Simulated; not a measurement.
# How long does CCSD(T) take for C2H6Ge?

C2H6Ge (SMILES [CH2]1[CH2][GeH2]1) has 9 atoms, and is taken here as neutral and with spin multiplicity 1. A run at the CCSD(T)/def2-TZVPP level (194 basis functions) needed 79 s, on 2 threads of an Arm Neoverse V1. Every run below took under five minutes.

Neighbour distances: Ge–C 1.94 Å, C–C 1.52 Å, Ge–H 1.52 Å, C–H 1.08 Å. Single points, run with an electronic-structure code. Each run used 2 threads of an Arm Neoverse V1.

| Method | Basis | Energy (hartree) | Correlation energy (hartree) | HOMO–LUMO gap (eV) | Dipole (D) | Wall time | Notes |
| --- | --- | --- | --- | --- | --- | --- | --- |
| BLYP-D4 | def2-TZVPP (194 functions) | −2156.81580 | – | 5.07 | – | 2.4 s |  |
| revPBE-D4 | def2-TZVPP (194 functions) | −2156.63510 | – | 5.17 | – | 2.4 s |  |
| B97M-V | def2-TZVPP (194 functions) | −2156.41664 | – | 5.49 | – | 12 s |  |
| r²SCAN-D4 | def2-TZVPP (194 functions) | −2156.74218 | – | 5.62 | 0.22 | 6.0 s | also forces |
| CAM-B3LYP-D4 | def2-TZVPP (194 functions) | −2156.87443 | – | 9.21 | – | 3.6 s |  |
| HSE06-D4 | def2-TZVPP (194 functions) | −2156.43850 | – | 6.23 | – | 3.6 s |  |
| PBE0-D4 | def2-TZVPP (194 functions) | −2156.44365 | – | 7.00 | – | 3.2 s |  |
| PBE-QIDH | def2-TZVPP (194 functions) | −2156.10069 | – | – | – | 6.0 s | 11 frozen orbitals |
| MP2 | def2-QZVPP (383 functions) | −2155.50485 | −0.89696 | – | – | 24 s | 11 frozen orbitals |
| RPA@PBE | def2-TZVPP (194 functions) | −2155.51961 | −1.00187 | – | – | 6.0 s | 11 frozen orbitals |
| CCSD(T) | def2-TZVPP (194 functions) | −2155.22606 | −0.66392 | – | – | 79 s | 11 frozen orbitals |

With matching settings and hardware, PBE-QIDH/def2-TZVPP took about 2.5 times as long as BLYP-D4/def2-TZVPP, RPA@PBE/def2-TZVPP about 2.5 times and CCSD(T)/def2-TZVPP about 33 times. No ratio to BLYP-D4/def2-TZVPP is drawn for r²SCAN-D4/def2-TZVPP or MP2/def2-QZVPP, since the runs differ in settings.

The CCSD(T)/def2-TZVPP run was launched with `dft run in.yaml --threads 2 --pin off --events-out ev --progress --plain --max-ram 4352MiB`.

Times are wall-clock times, each measured once on a host shared with other jobs, which makes it rough. The times of the program are those of a development build of December 2026. Unless noted, its times include a search for a lower state from other starts. Results belong to these settings; their convergence is not shown here.
